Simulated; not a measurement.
# How long does CCSD(T) take for C3H7BS?

C3H7BS (SMILES SC1CBC1) has 12 atoms, and is taken here as neutral and with spin multiplicity 1. A run at the CCSD(T)/def2-TZVPP level (264 basis functions) needed 56 s, on 4 threads of an Intel Xeon Platinum 8581C (Emerald Rapids).

Neighbour distances include: C–S 1.81 Å, C–C 1.55 Å, B–C 1.57 Å, S–H 1.34 Å. Single points, run with an electronic-structure code. Each one ran with 4 threads of an Intel Xeon Platinum 8581C (Emerald Rapids).

| Method | Basis | Energy (hartree) | Correlation energy (hartree) | HOMO–LUMO gap (eV) | Dipole (D) | Wall time | Notes |
| --- | --- | --- | --- | --- | --- | --- | --- |
| PBE-D4 | def2-TZVPP (264 functions) | −541.22123 | – | 3.12 | 1.23 | 1.4 s | also forces |
| r²SCAN-D4 | def2-TZVPP (264 functions) | −541.47464 | – | 3.73 | 1.35 | 2.0 s | also forces |
| B3LYP-D4 | def2-TZVPP (264 functions) | −541.63448 | – | 4.89 | 1.32 | 2.6 s | also forces |
| PBE0-D4 | def2-TZVPP (264 functions) | −541.28123 | – | 5.34 | – | 1.6 s |  |
| ωB97X-V | def2-TZVPP (264 functions) | −541.49756 | – | 9.93 | – | 3.6 s |  |
| B2PLYP | def2-TZVPP (264 functions) | −541.32308 | – | – | – | 3.0 s | 9 frozen orbitals |
| MP2 | def2-QZVPP (508 functions) | −540.76712 | −0.83664 | – | – | 18 s | 9 frozen orbitals |
| CCSD(T) | def2-TZVPP (264 functions) | −540.78529 | −0.87262 | – | – | 56 s | 9 frozen orbitals |

On like hardware and at like settings, r²SCAN-D4/def2-TZVPP took about 1.5 times as long as PBE-D4/def2-TZVPP, and B3LYP-D4/def2-TZVPP about 1.9 times. No ratio to PBE-D4/def2-TZVPP is drawn for the other higher levels, since the runs differ in settings.

The CCSD(T)/def2-TZVPP run was launched with `dft run in.yaml --threads 4 --pin off --events-out ev --progress --plain --max-ram 10444MiB`.

Times are wall-clock times, each measured once on a shared host, where other jobs can slow it. The times of the program are those of a development build of December 2026. Unless noted, its times include a search for a lower state from other starts. Results belong to these settings; their convergence is not shown here.
